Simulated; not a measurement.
# Timings for Ti23FeO48: PBEsol and HSE06

The system is a supercell of composition Ti23FeO48. A run at the HSE06 level (72 atoms, 1×1×1 shifted k mesh) took 38 s, on one NVIDIA GB200 GPU and 8 threads of an Arm Neoverse V2.

Cell: 72 atoms, edges of 9.183, 9.183 and 8.817 Å, angles of 90°, 10.33 Å³ per atom. Single point with forces, populations and analysis of states, computed with an electronic-structure code. Settings: plane waves to 420 eV with PAW; a 1×1×1 shifted k mesh; no spin polarisation; symmetry off. HSE06 took 38 s on one NVIDIA GB200 GPU and 8 threads of an Arm Neoverse V2. Result: gap 1.96 eV, largest force 0.273 eV/Å.

Starting cell: 72 atoms, edges of 9.183, 9.183 and 8.817 Å, angles of 90°, 10.33 Å³ per atom. Its atoms' positions may differ from those above. Relaxation of the atoms, run with an electronic-structure code. Further output: populations. Settings: plane waves to 420 eV with PAW; a 1×1×1 shifted k mesh; no spin polarisation; symmetry off. PBEsol took 9.9 s on one NVIDIA GB200 GPU and 8 threads of an Arm Neoverse V2. Result: no gap.

The HSE06 run was launched with `dft run in.yaml --threads 8 --pin off --max-ram 118750MiB --runs-dir r --events-out ev --progress --plain --backend cuda --devices 0, --max-vram 170GiB`.

Times are wall-clock times, each measured once on a shared host, where other jobs can slow it. Other jobs may have used the GPU too. The program was a development build of December 2026, and later builds may differ in speed. Gaps lie between the cell's highest filled and lowest empty level on the k mesh. The 1×1×1 mesh is coarse, and a denser one would cost more. Some runs may not have reached the lowest state. Results belong to these settings; their convergence is not shown here.
